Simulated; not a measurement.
How long does B3LYP take for Mo17Te37?

The system is a supercell of composition Mo17Te37 with a charge of +1 per cell. A run at the B3LYP level (54 atoms, 1×1×1 shifted k mesh) needed 8.4 min, on one NVIDIA H100 GPU and 2 threads of an AMD EPYC 7R13 (Zen 3), building on an earlier run. Every run below took under ten minutes.

Cell: 54 atoms, edges of 10.419, 10.419 and 13.773 Å, angles of 90°, 90° and 120°, 23.98 Å³ per atom. Single points with forces, run with an electronic-structure code. Settings: a 1×1×1 shifted k mesh; spin-polarised; total moment held. Each one ran with one NVIDIA H100 GPU and 2 threads of an AMD EPYC 7R13 (Zen 3).

Method  Basis                         Gap (eV)  Largest force (eV/Å)  Net moment (μB)  Wall time
LDA     PAW (an earlier set), 420 eV  0.08      0.452                 1.00             7.3 s
PBE     PAW (an earlier set), 550 eV  0.13      0.006                 1.00             6.1 s
r²SCAN  PAW (an earlier set), 500 eV  0.24      0.347                 1.00             11 s

No ratio to PBE is drawn for r²SCAN, since the runs differ in settings.

Cell: 54 atoms, edges of 10.419, 10.419 and 13.773 Å, angles of 90°, 90° and 120°, 23.98 Å³ per atom. Its atoms' positions may differ from those above. Single points with forces, run with an electronic-structure code. Settings: plane waves to 420 eV with PAW (an earlier set); a 1×1×1 shifted k mesh; spin-polarised; total moment held. Each one ran with one NVIDIA H100 GPU and 2 threads of an AMD EPYC 7R13 (Zen 3).

Method  Gap (eV)  Largest force (eV/Å)  Net moment (μB)  Wall time  Notes
PBE     0.05      2.251                 1.00             9.1 s
B3LYP   –         2.217                 –                8.4 min    started from an earlier run

No ratio is drawn from the two times, since the runs differ in settings. At one k point in this cell, the results of B3LYP may be off. The forces show that the atoms are well away from equilibrium.

Times are wall-clock times, each measured once on a host shared with other jobs, which makes it rough. Other jobs may have used the GPU too. The times of the program are those of a development build of December 2026. With spin, its times can include a search for a lower state. Gaps lie between the cell's highest filled and lowest empty level on the k mesh. The results hold for the settings shown, and need not be converged.
